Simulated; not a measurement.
[The picture that belongs here is missing.]

*MgSn. (a) electrostatic potential (local pseudopotential plus Hartree) felt by an electron; (b) valence electron density on the (011) plane of the conventional cell. Grey discs cover the atomic cores in the potential map.*

Space group P4/mmm.

These are results of DFT PBE, scalar-relativistic, plane waves, PAW, not measurements.

The density is the valence pseudo-density of a PAW calculation; it isn't the true density close to the nuclei.

### What does the map show?

- The plane passes through Mg and Sn nuclei.
- Mg–Sn (3.21 Å): ρ is about 0.14 e/Å³ halfway, with its minimum of 0.11 e/Å³ about 1.2 Å from Mg.
- Mg–Mg (3.33 Å): ρ at the midpoint is about 0.08 e/Å³.
- Sn–Sn (3.33 Å): ρ is about 0.16 e/Å³ halfway.
- Between the atoms the lowest density in this plane is 0.08 e/Å³.
- Outside the cores the potential energy rises away from the atoms and is highest about 1.9 Å from the nearest atoms; its zero is arbitrary.

### Metal or insulator at this level of theory?

It is metallic: bands cross the Fermi level.

Run time: a run of the PBE single point behind this (2 atoms in its input) took 8 s (wall time) on one thread (processor not recorded). The program was a development build.
